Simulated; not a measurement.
# GaNO2 at 3 levels of theory: results, times and hardware

GaNO2 (SMILES O=[N+]1[O+]=[Ga-2]1) has 4 atoms, and is taken here as neutral and with spin multiplicity 1. A run at the CCSD(T)/def2-TZVPP level (141 basis functions) finished in 46 s, on 1 thread of an Arm Neoverse V2.

Neighbour distances: Ga–O 2.02 Å, Ga–N 2.25 Å, N–O 1.19 to 1.32 Å. Single points, run with an electronic-structure code. Each one ran with 1 thread of an Arm Neoverse V2.
- PBE0 (def2-TZVPD, 171 functions; also forces): 5.4 s; energy −2129.61090 hartree, HOMO–LUMO gap 5.31 eV, dipole 3.58 D
- CCSD(T) (def2-TZVPP, 141 functions; 12 frozen orbitals): 46 s; energy −2128.33086 hartree, correlation energy −0.90579 hartree

No cost ratio is given, since the runs differ in settings.

Another geometry was used too. Neighbour distances: Ga–O 2.06 Å, Ga–N 2.13 Å, N–O 1.21 to 1.31 Å. Single point, run with an electronic-structure code. Settings: def2-SVP (74 functions); no search from other starts. r²SCAN-D4 took 1.5 s on 1 thread of an Arm Neoverse V2. Result: energy −2129.47728 hartree.

The CCSD(T)/def2-TZVPP run was launched with `dft run input.yaml --threads 1 --pin off --max-ram 2610MiB --events-out events.jsonl --progress --plain --runs-dir runs`.

Times are wall-clock times, each measured once on a host shared with other jobs, which makes it rough. The program was a development build of December 2026, and later builds may differ in speed. Unless noted, its times include a search for a lower state from other starts. The results hold for the settings shown, and need not be converged.
